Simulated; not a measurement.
# Timings for Si2PNH5Cl: LDA, CCSD(T) and more

Si2PNH5Cl has 10 atoms, and is taken here as neutral and with spin multiplicity 1. A run at the CCSD(T)/def2-TZVPP level (269 basis functions) needed 55 s, on 4 threads of an AMD EPYC 9R45 (Zen 5). Every run below took under a minute.

Neighbour distances include: Si–Cl 2.06 Å, Si–P 2.26 to 2.27 Å, Si–Si 2.68 Å, Si–N 1.71 to 1.74 Å. Single points, run with an electronic-structure code. Hardware for each run: 4 threads of an AMD EPYC 9R45 (Zen 5).

| Method | Basis | Energy (hartree) | Correlation energy (hartree) | HOMO–LUMO gap (eV) | Dipole (D) | Wall time | Notes |
| --- | --- | --- | --- | --- | --- | --- | --- |
| LDA | def2-TZVPP (269 functions) | −1432.95769 | – | 5.00 | – | 0.80 s |  |
| revPBE-D4 | def2-TZVPP (269 functions) | −1438.22835 | – | 5.18 | – | 1.2 s |  |
| B97M-V | def2-TZVPP (269 functions) | −1438.13056 | – | 5.71 | – | 4.3 s |  |
| r²SCAN-D4 | def2-TZVPP (269 functions) | −1438.35431 | – | 5.65 | 1.89 | 2.6 s | also forces |
| BHLYP-D4 | def2-TZVPP (269 functions) | −1438.47024 | – | 8.96 | – | 2.0 s |  |
| HSE06-D4 | def2-TZVPP (269 functions) | −1437.88144 | – | 6.31 | – | 2.2 s |  |
| PBE0-D4 | def2-TZVPP (269 functions) | −1437.91273 | – | 7.08 | – | 2.0 s |  |
| PBE-QIDH | def2-TZVPP (269 functions) | −1437.55684 | – | – | – | 3.4 s | 21 frozen orbitals |
| MP2 | def2-QZVPP (487 functions) | −1436.55152 | −0.85116 | – | – | 12 s | 21 frozen orbitals |
| RPA@PBE | def2-TZVPP (269 functions) | −1436.93063 | −1.34393 | – | – | 2.4 s | 21 frozen orbitals |
| CCSD(T) | def2-TZVPP (269 functions) | −1436.53923 | −0.88216 | – | – | 55 s | 21 frozen orbitals |

With matching settings and hardware, PBE-QIDH/def2-TZVPP took about 2.8 times as long as revPBE-D4/def2-TZVPP, RPA@PBE/def2-TZVPP about 2.0 times and CCSD(T)/def2-TZVPP about 45 times. No ratio to revPBE-D4/def2-TZVPP is drawn for r²SCAN-D4/def2-TZVPP or MP2/def2-QZVPP, since the runs differ in settings.

The CCSD(T)/def2-TZVPP run was launched with `dft run in.yaml --threads 4 --pin off --events-out ev --progress --plain --max-ram 10444MiB`.

Times are wall-clock times, each measured once on a shared host, where other jobs can slow it. The program was a development build of December 2026, and later builds may differ in speed. Unless noted, its times include a search for a lower state from other starts. The results hold for the settings shown, and need not be converged.
